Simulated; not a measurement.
# Timings for C4H9BS: HF and r²SCAN

C4H9BS (SMILES BC1(S)CCC1) has 15 atoms, and is taken here as neutral and with spin multiplicity 1. A run at the r²SCAN-D4/def2-SVP level (133 basis functions) finished in 2.7 s, on 2 threads of an AMD EPYC 7R43 (Zen 3).

Neighbour distances include: C–S 1.86 Å, C–C 1.54 Å, B–C 1.57 Å, S–H 1.34 Å. Single points, run with an electronic-structure code. Hardware for each run: 2 threads of an AMD EPYC 7R43 (Zen 3).

| Method | Basis | Energy (hartree) | HOMO–LUMO gap (eV) | Wall time | Notes |
| --- | --- | --- | --- | --- | --- |
| r²SCAN-D4 | def2-SVP (133 functions) | −580.41525 | 3.42 | 2.7 s | no search from other starts |
| HF | STO-3G (43 functions) | −572.38178 | – | 0.36 s |  |

No cost ratio is given, since the runs differ in settings.

The r²SCAN-D4/def2-SVP run was launched with `dft run input.yaml --threads 2 --pin off --max-ram 5220MiB --events-out events.jsonl --progress --plain --runs-dir runs`.

Times are wall-clock times, each measured once on a shared host, where other jobs can slow it. The times of the program are those of a development build of December 2026. Unless noted, its times include a search for a lower state from other starts. The results hold for the settings shown, and need not be converged.
